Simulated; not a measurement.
The cost of calculations on Ti4Ag2

The system is a slab of composition Ti4Ag2. A run at the r²SCAN level (6 atoms, 9×9×1 k mesh) finished in 34 s, on 4 threads of an Arm Neoverse V2. Every run below took under a minute.

Cell: 6 atoms, edges of 2.945, 2.945 and 24.968 Å, angles of 90°. Single points with forces, computed with an electronic-structure code. Settings: a 9×9×1 k mesh; no spin polarisation. Hardware for each run: 4 threads of an Arm Neoverse V2.

Method  Basis        Gap (eV)  Largest force (eV/Å)  Wall time  Notes
PBE     PAW, 420 eV  none      0.127                 4.0 s
r²SCAN  PAW, 500 eV  none      0.203                 34 s       also DOS

No ratio is drawn from the two times, since the runs differ in settings.

The r²SCAN run was launched with:
    dft run input.yaml --threads 4 --pin off --max-ram 11264MiB --backend cpu --events-out ev --progress --plain --runs-dir out

Each time is the wall time of a single run on a shared host, where other jobs can slow it. The times of the program are those of a development build of December 2026. Results belong to these settings; their convergence is not shown here.
